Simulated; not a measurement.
# How long does HSE06 take for C12?

The system is a sheet of composition C12. A run at the HSE06 level (12 atoms, 12×12×1 k mesh) needed 7.9 min, on 8 threads of an AMD EPYC 9R14 (Zen 4). Every run below took under ten minutes.

Cell: 12 atoms, edges of 2.461, 2.461 and 29.770 Å, angles of 90°, 90° and 120°. Single points with analysis of states, run with an electronic-structure code. Settings: no spin polarisation.
- PBE (plane waves to 420 eV with PAW; 24×24×1 mesh): 5.8 s on 8 threads of an AMD EPYC 7R43 (Zen 3); no gap
- r²SCAN (plane waves to 500 eV with PAW; 24×24×1 mesh): 10 s on 8 threads of an AMD EPYC 7R43 (Zen 3); no gap
- HSE06 (plane waves to 420 eV with PAW; 12×12×1 mesh): 7.9 min on 8 threads of an AMD EPYC 9R14 (Zen 4); no gap

No ratio to PBE is drawn for r²SCAN or HSE06, since the runs differ in hardware or settings.

The HSE06 run was launched with `dft run input.yaml --threads 8 --pin off --max-ram 24576MiB --backend cpu --events-out ev --progress --plain --runs-dir out`.

Times are wall-clock times, each measured once on a host shared with other jobs, which makes it rough. The program was a development build of December 2026, and later builds may differ in speed. Results belong to these settings; their convergence is not shown here.
